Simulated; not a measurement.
# CH8BGaSn: results and run times by method

CH8BGaSn has 12 atoms, and is taken here with a charge of −1 and with spin multiplicity 2. A run at the r²SCAN0-D3(BJ)-ATM/def2-mTZVP level (134 basis functions) finished in 9.0 s, on 2 threads of an AMD EPYC 7R13 (Zen 3).

Neighbour distances include: Ga–Sn 2.62 Å, B–Sn 2.25 Å, B–C 1.55 Å, Sn–H 1.71 to 1.72 Å. Single point, run with an electronic-structure code. Settings: def2-mTZVP (134 functions); unrestricted; density fitting; core potential. r²SCAN0-D3(BJ)-ATM took 9.0 s on 2 threads of an AMD EPYC 7R13 (Zen 3). Result: energy −2206.88629 hartree.

Another geometry was used too. Neighbour distances include: Ga–Sn 2.76 Å, B–Sn 2.17 Å, B–C 1.49 Å, Sn–H 1.85 to 1.93 Å. No bond of normal length joins CH7BGaSn and H, which come within 1.97 Å. The geometry need not be a minimum. Single point with forces, run with an electronic-structure code. Settings: def2-SVP (126 functions); unrestricted; core potential. r²SCANh-D4 took 15 s on 2 threads of an AMD EPYC 7R13 (Zen 3). Result: energy −2206.52936 hartree.

The r²SCAN0-D3(BJ)-ATM/def2-mTZVP run was launched with `dft run in.yaml --threads 2 --pin off --events-out ev --progress --plain --max-ram 32768MiB --backend cpu`.

Each time is the wall time of a single run on a shared host, where other jobs can slow it. The times of the program are those of a development build of December 2026. Unless noted, its times include a search for a lower state from other starts. The results hold for the settings shown, and need not be converged.
